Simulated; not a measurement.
What ωB97X and MP2 cost for CH6NOSc

CH6NOSc (SMILES [CH3][Sc]([NH2])[OH]) has 10 atoms, and is taken here as neutral and with spin multiplicity 3, which need not be its ground state. A run at the MP2/def2-TZVPP level (241 basis functions) finished in 33 s, on 4 threads of an Arm Neoverse V1. Every run below took under a minute.

Neighbour distances include: Sc–O 1.87 Å, Sc–N 1.98 Å, Sc–C 2.21 Å, O–H 0.95 Å. Single point with forces, run with an electronic-structure code. Settings: def2-TZVPP (241 functions); unrestricted. MP2 (8 frozen orbitals) took 33 s on 4 threads of an Arm Neoverse V1. Result: energy −931.41032 hartree, correlation energy −0.91700 hartree.

Another geometry was used too. Neighbour distances include: Sc–O 1.71 Å, Sc–N 2.03 Å, Sc–C 2.10 Å, N–H 0.98 to 1.15 Å. No bond of normal length joins CH4NOSc, H and H, which come within 1.24 Å. The geometry need not be a minimum. Single point, computed with an electronic-structure code. Settings: def2-SVPD (145 functions); unrestricted. ωB97X took 14 s on 4 threads of an Arm Neoverse V1. Result: energy −931.94827 hartree.

The MP2/def2-TZVPP run was launched with:
    dft run in.yaml --threads 4 --pin off --events-out ev --progress --plain --max-ram 10444MiB

Each time is the wall time of a single run on a shared host, where other jobs can slow it. The program was a development build of December 2026, and later builds may differ in speed. Unless noted, its times include a search for a lower state from other starts. Results belong to these settings; their convergence is not shown here.
